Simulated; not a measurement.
# What HF and r²SCAN cost for C2H5B2Na

C2H5B2Na has 10 atoms, and is taken here as neutral and with spin multiplicity 1. A run at the r²SCAN-D4/def2-SVP level (96 basis functions) finished in 1.8 s, on 2 threads of an Arm Neoverse V1. Every run below took under ten seconds.

Neighbour distances include: Na–C 2.40 Å, Na–B 2.34 to 2.41 Å, B–C 1.48 to 1.60 Å, B–B 1.60 Å. Single points, computed with an electronic-structure code. Each run used 2 threads of an Arm Neoverse V1.

| Method | Basis | Energy (hartree) | Wall time | Notes |
| --- | --- | --- | --- | --- |
| r²SCAN-D4 | def2-SVP (96 functions) | −290.90226 | 1.8 s | no search from other starts |
| HF | STO-3G (34 functions) | −286.27894 | 0.14 s |  |

No cost ratio is given, since the runs differ in settings.

The r²SCAN-D4/def2-SVP run was launched with `dft run input.yaml --threads 2 --pin off --max-ram 4350MiB --events-out events.jsonl --progress --plain --runs-dir runs`.

Times are wall-clock times, each measured once on a shared host, where other jobs can slow it. The program was a development build of December 2026, and later builds may differ in speed. Unless noted, its times include a search for a lower state from other starts. The results hold for the settings shown, and need not be converged.
